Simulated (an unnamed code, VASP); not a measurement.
# Li2PtH6: results and run times by method

The system is a crystal of composition Li2PtH6. A relaxation of cell and atoms at the r²SCAN+rVV10 level (9 atoms, 8×8×4 k mesh) finished in 35 s in the unnamed code, on 4 threads of an Arm Neoverse V2.

Starting cell: 9 atoms, space group P4/mmm, edges of 3.319, 3.319 and 6.741 Å, angles of 90°, 8.25 Å³ per atom. Relaxation of cell and atoms, run with the unnamed code. Further output: fields on a grid. Settings: plane waves to 500 eV with PAW; an 8×8×4 k mesh; no spin polarisation. r²SCAN+rVV10 took 35 s on 4 threads of an Arm Neoverse V2. Result: relaxed volume 8.71 Å³/atom, no gap.

The cell is the same as at the start above. Single point with forces and stress, computed with VASP 6.6.1. Settings: plane waves to 750 eV with PAW (H, Li_sv, Pt); a 6×6×4 k mesh; no spin polarisation; PBEsol. Result: no gap, pressure 0.0 GPa.

The r²SCAN+rVV10 run was launched with `dft run input.yaml --threads 4 --pin off --max-ram 4608MiB --backend cpu --events-out ev --progress --plain --runs-dir out`.

Times are wall-clock times, each measured once on a host shared with other jobs, which makes it rough. The times of the unnamed code are those of a development build of December 2026. Results belong to these settings; their convergence is not shown here.
